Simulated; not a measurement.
The cost of calculations on GeH2SCl2

GeH2SCl2 has 6 atoms, and is taken here with a charge of +1 and with spin multiplicity 2. A run at the CCSD(T)/def2-TZVPP level (202 basis functions) needed 17 s, on one NVIDIA H100 GPU and 2 threads of an AMD EPYC 7R13 (Zen 3). Every run below took under a minute.

Neighbour distances: Ge–Cl 2.13 to 2.14 Å, Ge–S 2.20 Å, Ge–H 1.53 Å, S–H 1.35 Å. Single points, run with an electronic-structure code. Settings: unrestricted.

Method     Basis                       Energy (hartree)  Correlation energy (hartree)  Wall time  Hardware                                            Notes
PBE-D4     def2-TZVPP (202 functions)  −3395.73173       –                             24 s       2 threads, AMD EPYC 7R13 (Zen 3)
r²SCAN-D4  def2-TZVPP (202 functions)  −3396.48898       –                             30 s       2 threads, AMD EPYC 7R13 (Zen 3)
B3LYP-D4   def2-TZVPP (202 functions)  −3396.68005       –                             42 s       2 threads, AMD EPYC 7R13 (Zen 3)
PBE0-D4    def2-TZVPP (202 functions)  −3395.88212       –                             32 s       2 threads, AMD EPYC 7R13 (Zen 3)
ωB97M-V    def2-TZVPP (202 functions)  −3396.38972       –                             43 s       2 threads, AMD EPYC 7R13 (Zen 3)
B2PLYP     def2-TZVPP (202 functions)  −3395.82151       –                             31 s       2 threads, AMD EPYC 7R13 (Zen 3)                    24 frozen orbitals
MP2        def2-QZVPP (359 functions)  −3394.03529       −1.07690                      11 s       1 × NVIDIA H100 + 2 threads, AMD EPYC 7R13 (Zen 3)  24 frozen orbitals
CCSD(T)    def2-TZVPP (202 functions)  −3393.73013       −0.85111                      17 s       1 × NVIDIA H100 + 2 threads, AMD EPYC 7R13 (Zen 3)  24 frozen orbitals

No ratio to PBE-D4/def2-TZVPP is drawn for the higher levels, because of different hardware or settings or searches for a lower state.

The CCSD(T)/def2-TZVPP run was launched with:
    dft run in.yaml --threads 2 --pin off --events-out ev --progress --plain --max-ram 32768MiB --backend cuda --devices 0, --max-vram 18GiB

Each time is the wall time of a single run on a shared host, where other jobs can slow it. Other jobs may have used the GPU too. The times of the program are those of a development build of December 2026. Unless noted, its times include a search for a lower state from other starts. The results hold for the settings shown, and need not be converged.
